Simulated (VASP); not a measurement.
# AgSiBr6: results and run times by method

The system is a crystal of composition AgSiBr6. A relaxation of cell and atoms at the r²SCAN+U level (8 atoms, 6×6×6 k mesh) finished in 32 min in VASP, with 4 MPI ranks on an Intel Xeon Platinum 8375C (Ice Lake).

Starting cell: 8 atoms, space group Fm-3m, edges of 7.404 Å, angles of 60°, 35.87 Å³ per atom. Relaxations of cell and atoms, run with VASP 6.6.1. Settings: a 6×6×6 k mesh; no spin polarisation.

| Method | Basis | Relaxed volume (Å³/atom) | Gap (eV) | Wall time | Hardware | Notes |
| --- | --- | --- | --- | --- | --- | --- |
| PBE | PAW (Ag, Br, Si), 600 eV | 36.31 | none | 16 min | 1 MPI rank, Intel Xeon Platinum 8488C (Sapphire Rapids) |  |
| r²SCAN+U | PAW (Ag, Br, Si), 550 eV | 35.20 | none | 32 min | 4 MPI ranks, Intel Xeon Platinum 8375C (Ice Lake) | U = 6 eV on Ag |

No ratio is drawn from the two times, since the runs differ in hardware and settings. The time of r²SCAN+U includes a first relaxation with PBE, which took 4.1 min.

Each step of the r²SCAN+U run was launched with `mpirun -np 4 vasp_std > vasp.out`.

Each time is the wall time of a single run on a shared host, where other jobs can slow it. Results belong to these settings; their convergence is not shown here.
